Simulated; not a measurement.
# The cost of calculations on C2H2Ag

C2H2Ag has 5 atoms, and is taken here with a charge of +1 and with spin multiplicity 1. A run at the CCSD(T)/def2-TZVPPD level (164 basis functions) took 31 s, on 2 threads of an Intel Xeon Platinum 8259CL (Cascade Lake).

Neighbour distances: Ag–C 2.33 Å, C–C 1.21 Å, C–H 1.07 Å. Single points, run with an electronic-structure code. Settings: core potential. Each one ran with 2 threads of an Intel Xeon Platinum 8259CL (Cascade Lake).

| Method | Basis | Energy (hartree) | Correlation energy (hartree) | Wall time | Notes |
| --- | --- | --- | --- | --- | --- |
| PBE-D4 | def2-TZVPPD (164 functions) | −224.00671 | – | 3.8 s |  |
| revPBE-D4 | def2-TZVPPD (164 functions) | −224.14708 | – | 4.1 s |  |
| B97M-V | def2-TZVPPD (164 functions) | −224.09122 | – | 11 s |  |
| r²SCAN-D4 | def2-TZVPPD (164 functions) | −224.09765 | – | 4.9 s |  |
| B3LYP-D4 | def2-TZVPPD (164 functions) | −224.15965 | – | 3.6 s |  |
| HSE06-D4 | def2-TZVPPD (164 functions) | −223.99297 | – | 4.0 s |  |
| ωB97M-V | def2-TZVPPD (164 functions) | −224.00699 | – | 14 s |  |
| B2PLYP | def2-TZVPPD (164 functions) | −223.95085 | – | 8.5 s | 2 frozen orbitals |
| MP2 | def2-QZVPPD (280 functions) | −223.81552 | −1.05132 | 26 s | 2 frozen orbitals |
| CCSD(T) | def2-TZVPPD (164 functions) | −223.72672 | −0.96731 | 31 s | 2 frozen orbitals |

On like hardware and at like settings, ωB97M-V/def2-TZVPPD took about 3.7 times as long as PBE-D4/def2-TZVPPD, B2PLYP/def2-TZVPPD about 2.2 times and CCSD(T)/def2-TZVPPD about 8.0 times. No ratio to PBE-D4/def2-TZVPPD is drawn for MP2/def2-QZVPPD, since the runs differ in settings.

The CCSD(T)/def2-TZVPPD run was launched with `dft run in.yaml --threads 2 --pin off --events-out ev --progress --plain --max-ram 5222MiB`.

Each time is the wall time of a single run on a shared host, where other jobs can slow it. The times of the program are those of a development build of December 2026. Unless noted, its times include a search for a lower state from other starts. The results hold for the settings shown, and need not be converged.
